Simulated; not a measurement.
# BSi2NH6: results and run times by method

BSi2NH6 (SMILES [SiH3][SiH]1BN1) has 10 atoms, and is taken here as neutral and with spin multiplicity 1. A run at the CCSD(T)/def2-TZVPP level (230 basis functions) finished in 1.8 min, on 2 threads of an Arm Neoverse V1. Every run below took under five minutes.

Neighbour distances include: Si–Si 2.33 Å, Si–N 1.77 Å, B–Si 1.94 Å, B–N 1.37 Å. Single points, run with an electronic-structure code. Hardware for each run: 2 threads of an Arm Neoverse V1.

| Method | Basis | Energy (hartree) | Correlation energy (hartree) | HOMO–LUMO gap (eV) | Dipole (D) | Wall time | Notes |
| --- | --- | --- | --- | --- | --- | --- | --- |
| LDA | def2-TZVPP (230 functions) | −659.14893 | – | 4.30 | – | 1.9 s |  |
| revPBE-D4 | def2-TZVPP (230 functions) | −662.11602 | – | 4.44 | – | 3.2 s |  |
| B97M-V | def2-TZVPP (230 functions) | −662.09441 | – | 4.79 | – | 16 s |  |
| r²SCAN-D4 | def2-TZVPP (230 functions) | −662.13683 | – | 4.84 | 1.35 | 7.5 s | also forces |
| HSE06-D4 | def2-TZVPP (230 functions) | −661.87905 | – | 5.54 | – | 4.6 s |  |
| PBE0-D4 | def2-TZVPP (230 functions) | −661.89774 | – | 6.31 | – | 4.2 s |  |
| ωB97X-V | def2-TZVPP (230 functions) | −662.12252 | – | 10.58 | – | 13 s |  |
| B2PLYP | def2-TZVPP (230 functions) | −661.92128 | – | – | – | 8.0 s | 12 frozen orbitals |
| MP2 | def2-QZVPP (434 functions) | −661.14635 | −0.59005 | – | – | 31 s | 12 frozen orbitals |
| RPA@PBE | def2-TZVPP (230 functions) | −661.47410 | −0.99216 | – | – | 7.5 s | 12 frozen orbitals |
| CCSD(T) | def2-TZVPP (230 functions) | −661.16187 | −0.62728 | – | – | 1.8 min | 12 frozen orbitals |

With matching settings and hardware, B2PLYP/def2-TZVPP took about 4.2 times as long as LDA/def2-TZVPP, RPA@PBE/def2-TZVPP about 4.0 times and CCSD(T)/def2-TZVPP about 57 times. No ratio to LDA/def2-TZVPP is drawn for r²SCAN-D4/def2-TZVPP or MP2/def2-QZVPP, since the runs differ in settings.

The CCSD(T)/def2-TZVPP run was launched with `dft run in.yaml --threads 2 --pin off --events-out ev --progress --plain --max-ram 4352MiB`.

Times are wall-clock times, each measured once on a shared host, where other jobs can slow it. The times of the program are those of a development build of December 2026. Unless noted, its times include a search for a lower state from other starts. Results belong to these settings; their convergence is not shown here.
